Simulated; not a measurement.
# What PBEsol and r²SCAN cost for Ba4Bi2O

The system is a crystal of composition Ba4Bi2O. A relaxation of cell and atoms at the r²SCAN level (7 atoms, 4×4×4 k mesh) needed 46 s, on 1 thread of an AMD EPYC 9R45 (Zen 5). Every run below took under a minute.

Starting cell: 7 atoms, space group I4/mmm, edges of 5.212, 5.212 and 9.857 Å, angles of 74.7°, 74.7° and 90°, 35.48 Å³ per atom. Relaxation of cell and atoms, computed with an electronic-structure code. Settings: plane waves to 500 eV with PAW; a 4×4×4 k mesh; no spin polarisation. r²SCAN took 46 s on 1 thread of an AMD EPYC 9R45 (Zen 5). Result: relaxed volume 37.57 Å³/atom, gap 0.90 eV.

Starting cell: 7 atoms, space group I4/mmm, edges of 9.595 Å, angles of 149°, 149° and 44.3°, 33.28 Å³ per atom. Relaxation of cell and atoms, computed with an electronic-structure code. Settings: plane waves to 420 eV with PAW; an 8×8×8 k mesh; no spin polarisation. PBEsol took 11 s on 8 threads of an AMD EPYC 9R45 (Zen 5). Result: relaxed volume 35.96 Å³/atom, gap 0.47 eV.

The r²SCAN run was launched with `dft run input.yaml --threads 1 --pin off --max-ram 2560MiB --backend cpu --events-out ev --progress --plain --runs-dir out`.

Each time is the wall time of a single run on a shared host, where other jobs can slow it. The times of the program are those of a development build of December 2026. Gaps are read on the k mesh, which can miss the band edges. Results belong to these settings; their convergence is not shown here.
